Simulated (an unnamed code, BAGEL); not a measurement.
# How long does B3LYP take for C3H3NS?

C3H3NS (SMILES [C-]#[N+]C(C)=S) has 8 atoms, and is taken here as neutral and with spin multiplicity 1. A run at the B3LYP/6-31G* level (80 basis functions) finished in 16 s in BAGEL, on 1 thread of an Intel Xeon at 2.5 GHz (Skylake/Cascade Lake). Every run below took under a minute.

Neighbour distances: C–S 1.63 Å, C–N 1.17 to 1.35 Å, C–C 1.49 Å, C–H 1.09 Å. Single points, run with BAGEL 1.2.2. Settings: 6-31G* (80 functions); density fitting with qzvpp-jkfit. Hardware for each run: 1 thread of an Intel Xeon at 2.5 GHz (Skylake/Cascade Lake).

| Method | Energy (hartree) | HOMO–LUMO gap (eV) | Dipole (D) | Wall time |
| --- | --- | --- | --- | --- |
| HF | −567.24950 | 10.48 | 2.98 | 3.3 s |
| B3LYP | −568.98576 | 3.58 | 2.98 | 16 s |
| PBE0 | −568.62603 | 4.00 | 3.00 | 15 s |

On like hardware and at like settings, PBE0 took about 4.6 times as long as HF.

Neighbour distances: C–S 1.63 Å, C–N 1.17 to 1.35 Å, C–C 1.49 Å, C–H 1.09 Å. Single point, computed with the unnamed code. Settings: def2-SVP (89 functions); no search from other starts. r²SCAN-D4 took 1.6 s on 2 threads of an Intel Xeon at 2.7 GHz. Result: energy −568.61403 hartree.

The B3LYP/6-31G* run was launched with `BAGEL_NUM_THREADS=1 BAGEL job.json > job.out`.

Times are wall-clock times, each measured once on a shared host, where other jobs can slow it. The times of the unnamed code are those of a development build of December 2026. Results belong to these settings; their convergence is not shown here.
